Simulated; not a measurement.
# Timings for CH2FNTe: r²SCAN, CCSD(T) and more

CH2FNTe (SMILES NC(F)=[Te]) has 6 atoms, and is taken here as neutral and with spin multiplicity 1. A run at the CCSD(T)/def2-TZVP level (155 basis functions) needed 1.8 min, on 1 thread of an Arm Neoverse V1. Every run below took under five minutes.

Neighbour distances: C–Te 2.03 Å, C–F 1.33 Å, C–N 1.33 Å, N–H 1.01 to 1.02 Å. Single points, run with an electronic-structure code. Settings: core potential. Each one ran with 1 thread of an Arm Neoverse V1.
- PBE0 (def2-TZVPD, 191 functions; also forces): 10 s; energy −461.80570 hartree, HOMO–LUMO gap 4.24 eV, dipole 4.50 D
- CCSD(T) (def2-TZVP, 155 functions; 7 frozen orbitals): 1.8 min; energy −461.06818 hartree, correlation energy −1.08472 hartree

No cost ratio is given, since the runs differ in settings.

Another geometry was used too. Neighbour distances: C–Te 1.99 Å, C–F 1.35 Å, C–N 1.34 Å, N–H 1.00 to 1.01 Å. Single point, run with an electronic-structure code. Settings: def2-SVP (78 functions); no search from other starts; core potential. r²SCAN-D4 took 2.3 s on 1 thread of an Arm Neoverse V1. Result: energy −461.76623 hartree.

The CCSD(T)/def2-TZVP run was launched with `dft run input.yaml --threads 1 --pin off --max-ram 2610MiB --events-out events.jsonl --progress --plain --runs-dir runs`.

Times are wall-clock times, each measured once on a shared host, where other jobs can slow it. The times of the program are those of a development build of December 2026. Unless noted, its times include a search for a lower state from other starts. The results hold for the settings shown, and need not be converged.
